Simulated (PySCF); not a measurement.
# C6H8O3 at 2 levels of theory: results, times and hardware

C6H8O3 (SMILES C=C(C)C1COC(=O)O1) has 17 atoms, and is taken here as neutral and with spin multiplicity 1. An NMR calculation at the PBE0/pcSseg-1 level (193 basis functions) took 28 s in PySCF, on 1 thread of an Arm Neoverse V2. Every run below took under a minute.

Neighbour distances: C–O 1.19 to 1.42 Å, C–C 1.32 to 1.55 Å, C–H 1.08 to 1.09 Å. NMR calculations, run with PySCF 2.14.0 (with in-house routines). Settings: pcSseg-1 (193 functions); density fitting. Each run used 1 thread of an Arm Neoverse V2.
- OPBE: 25 s; mean C shielding 91.0 ppm, mean H shielding 27.93 ppm, HOMO–LUMO gap 5.52 eV
- PBE0 (also fields on a grid): 28 s; mean C shielding 86.0 ppm, mean H shielding 27.99 ppm, HOMO–LUMO gap 7.68 eV

No ratio is drawn from the two times, since the runs differ in settings.

Times are wall-clock times, each measured once on a shared host, where other jobs can slow it. The results hold for the settings shown, and need not be converged.
